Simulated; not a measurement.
# Timings for CuGaNH4S: HF and r²SCAN

CuGaNH4S has 8 atoms, and is taken here with a charge of +1 and with spin multiplicity 1. A run at the r²SCAN-D4/def2-SVP level (115 basis functions) took 2.1 s, on 2 threads of an Intel Xeon Platinum 8488C (Sapphire Rapids).

Neighbour distances include: Ga–S 2.72 Å, Ga–N 2.28 Å, Cu–N 2.04 Å, N–S 1.78 Å. No bond of normal length joins CuGaNH3S and H, which come within 0.89 Å. Single points, run with an electronic-structure code. Each one ran with 2 threads of an Intel Xeon Platinum 8488C (Sapphire Rapids).
- r²SCAN-D4 (def2-SVP, 115 functions; no search from other starts): 2.1 s; energy −4019.72444 hartree, HOMO–LUMO gap 2.56 eV
- HF (STO-3G, 54 functions): 6.0 s; energy −3970.07978 hartree

No ratio is drawn from the two times, since the runs differ in settings.

The r²SCAN-D4/def2-SVP run was launched with `dft run input.yaml --threads 2 --pin off --max-ram 4350MiB --events-out events.jsonl --progress --plain --runs-dir runs`.

Times are wall-clock times, each measured once on a host shared with other jobs, which makes it rough. The program was a development build of December 2026, and later builds may differ in speed. Unless noted, its times include a search for a lower state from other starts. The results hold for the settings shown, and need not be converged.
